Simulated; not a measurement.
# WS2ClF: results and run times by method

WS2ClF has 5 atoms, and is taken here with a charge of +1 and with spin multiplicity 2. A run at the PBE0/def2-TZVPD level (221 basis functions) took 27 s, on 2 threads of an Arm Neoverse V1. Every run below took under a minute.

Neighbour distances: W–Cl 2.26 Å, W–S 2.12 Å, W–F 1.85 Å. Single point, computed with an electronic-structure code. Settings: def2-TZVPD (221 functions); unrestricted; core potential. PBE0 took 27 s on 2 threads of an Arm Neoverse V1. Result: energy −1422.94327 hartree.

Another geometry was used too. Neighbour distances: W–Cl 2.24 Å, W–S 2.11 Å, W–F 1.84 Å. Single point with forces, computed with an electronic-structure code. Settings: def2-SVPD (139 functions); unrestricted; core potential. B3LYP5 took 20 s on 4 threads of an Arm Neoverse V1. Result: energy −1422.71430 hartree.

The PBE0/def2-TZVPD run was launched with `dft run input.yaml --threads 2 --pin off --max-ram 5220MiB --events-out events.jsonl --progress --plain --runs-dir runs`.

Times are wall-clock times, each measured once on a shared host, where other jobs can slow it. The times of the program are those of a development build of December 2026. Unless noted, its times include a search for a lower state from other starts. Results belong to these settings; their convergence is not shown here.
